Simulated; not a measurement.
# CH6B2Si at 6 levels of theory: results, times and hardware

CH6B2Si has 10 atoms, and is taken here as neutral and with spin multiplicity 1. A run at the CCSD(T)/def2-TZVPP level (219 basis functions) needed 24 s, on 2 threads of an AMD EPYC 9R45 (Zen 5). Every run below took under a minute.

Neighbour distances include: Si–C 1.73 Å, B–Si 1.96 to 2.08 Å, B–C 1.46 Å, Si–H 1.72 Å. Single points, run with an electronic-structure code. Settings: def2-TZVPP (219 functions). Hardware for each run: 2 threads of an AMD EPYC 9R45 (Zen 5).

| Method | Energy (hartree) | Correlation energy (hartree) | HOMO–LUMO gap (eV) | Wall time | Notes |
| --- | --- | --- | --- | --- | --- |
| PBE-D4 | −380.58355 | – | – | 1.1 s |  |
| r²SCAN-D4 | −380.78383 | – | – | 1.9 s |  |
| B3LYP-D4 | −380.91518 | – | – | 1.4 s |  |
| PBE0-D4 | −380.62848 | – | 6.61 | 1.4 s |  |
| ωB97M-V | −380.79039 | – | – | 3.7 s |  |
| CCSD(T) | −380.18344 | −0.58088 | – | 24 s | 8 frozen orbitals |

With matching settings and hardware, r²SCAN-D4 took about 1.7 times as long as PBE-D4, ωB97M-V about 3.4 times and CCSD(T) about 21 times.

The CCSD(T) run was launched with `dft run in.yaml --threads 2 --pin off --events-out ev --progress --plain --max-ram 4352MiB`.

Times are wall-clock times, each measured once on a host shared with other jobs, which makes it rough. The program was a development build of December 2026, and later builds may differ in speed. Unless noted, its times include a search for a lower state from other starts. The results hold for the settings shown, and need not be converged.
